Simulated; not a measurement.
# What r²SCAN and PBE0 cost for AlSi2H5F2

AlSi2H5F2 (SMILES [F][Al]([F])[SiH2][SiH3]) has 10 atoms, and is taken here as neutral and with spin multiplicity 3, which need not be its ground state. A run at the PBE0/def2-TZVPD level (254 basis functions) needed 19 s, on 1 thread of an AMD EPYC 9R45 (Zen 5). Every run below took under a minute.

Neighbour distances: Si–Si 2.36 Å, Al–Si 2.43 Å, Al–F 1.66 Å, Si–H 1.49 Å. Single point, run with an electronic-structure code. Settings: def2-TZVPD (254 functions); unrestricted. PBE0 took 19 s on 1 thread of an AMD EPYC 9R45 (Zen 5). Result: energy −1023.65974 hartree.

Another geometry was used too. Neighbour distances: Si–Si 2.33 Å, Al–Si 2.40 Å, Al–F 1.66 Å, Si–H 1.46 to 1.48 Å. Single point, run with an electronic-structure code. Settings: def2-SVP (107 functions); unrestricted; no search from other starts. r²SCAN-D4 took 3.6 s on 1 thread of an AMD EPYC 9R45 (Zen 5). Result: energy −1023.49148 hartree.

The PBE0/def2-TZVPD run was launched with `dft run input.yaml --threads 1 --pin off --max-ram 2610MiB --events-out events.jsonl --progress --plain --runs-dir runs`.

Times are wall-clock times, each measured once on a shared host, where other jobs can slow it. The program was a development build of December 2026, and later builds may differ in speed. Unless noted, its times include a search for a lower state from other starts. Results belong to these settings; their convergence is not shown here.
